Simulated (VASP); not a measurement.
# The cost of calculations on MnNiTe2

The system is a crystal of composition MnNiTe2. A run at the r²SCAN level (4 atoms, 8×8×5 k mesh) finished in 14 min in VASP, with 1 MPI rank on an Intel Xeon.

Cell: 4 atoms, space group P-3m1, edges of 4.021, 4.021 and 5.766 Å, angles of 90°, 90° and 120°, 20.18 Å³ per atom. Single points with forces, stress and populations, computed with VASP 6.6.1. Settings: spin-polarised.
- PBE (plane waves to 600 eV with PAW (Mn_pv, Ni, Te); 6×6×4 mesh): 4.2 min with 1 MPI rank on an AMD EPYC 7R13 (Zen 3); no gap, pressure 0.9 GPa, largest force 0.145 eV/Å, net moment 3.37 μB
- PBEsol (plane waves to 600 eV with PAW (Mn_pv, Ni, Te); 12×12×8 mesh): 8.5 min with 1 MPI rank on an AMD EPYC (Zen 5); no gap, pressure −3.9 GPa, largest force 0.084 eV/Å, net moment 3.31 μB
- r²SCAN (plane waves to 660 eV with PAW (Mn_pv, Ni, Te); 8×8×5 mesh): 14 min with 1 MPI rank on an Intel Xeon; no gap, pressure 4.4 GPa, largest force 0.004 eV/Å, net moment 3.10 μB

No ratio to PBE is drawn for r²SCAN, since the runs differ in hardware and settings. The time of r²SCAN includes a first step with PBE, which took 3.9 min.

Each step of the r²SCAN run was launched with `mpirun -np 1 vasp_std > vasp.out`.

Times are wall-clock times, each measured once on a host shared with other jobs, which makes it rough. The results hold for the settings shown, and need not be converged.
